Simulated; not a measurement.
# Cu17O8: results and run times by method

The system is a supercell of composition Cu17O8 with a charge of +1 per cell. A run at the HSE06 level (25 atoms, 1×1×1 shifted k mesh) needed 48 s, on 8 threads of an AMD EPYC 7R43 (Zen 3). Every run below took under a minute.

Cell: 25 atoms, edges of 7.446 Å, angles of 109.5°, 12.71 Å³ per atom. Single points with forces, computed with an electronic-structure code. Settings: a 1×1×1 shifted k mesh; no spin polarisation. Each run used 8 threads of an AMD EPYC 7R43 (Zen 3).
- LDA (plane waves to 420 eV with PAW (an earlier set)): 4.7 s; gap 1.58 eV, largest force 0.151 eV/Å
- PBEsol (plane waves to 420 eV with PAW (an earlier set)): 4.8 s; gap 1.54 eV, largest force 0.070 eV/Å
- r²SCAN (plane waves to 500 eV with PAW (an earlier set)): 7.3 s; gap 1.78 eV, largest force 0.102 eV/Å
- HSE06 (plane waves to 420 eV with PAW (an earlier set)): 48 s; gap 3.00 eV, largest force 0.222 eV/Å

On like hardware and at like settings, HSE06 took about 10 times as long as LDA. No ratio to LDA is drawn for r²SCAN, since the runs differ in settings. The gap is 1.42 eV wider with HSE06 than with LDA. At one k point in this cell, the results of HSE06 may be off.

The HSE06 run was launched with `dft run input.yaml --threads 8 --pin off --max-ram 18841MiB --backend cpu --events-out ev --progress --plain --runs-dir out`.

Times are wall-clock times, each measured once on a shared host, where other jobs can slow it. The program was a development build of December 2026, and later builds may differ in speed. Gaps lie between the cell's highest filled and lowest empty level on the k mesh. The 1×1×1 mesh is coarse, and a denser one would cost more. Results belong to these settings; their convergence is not shown here.
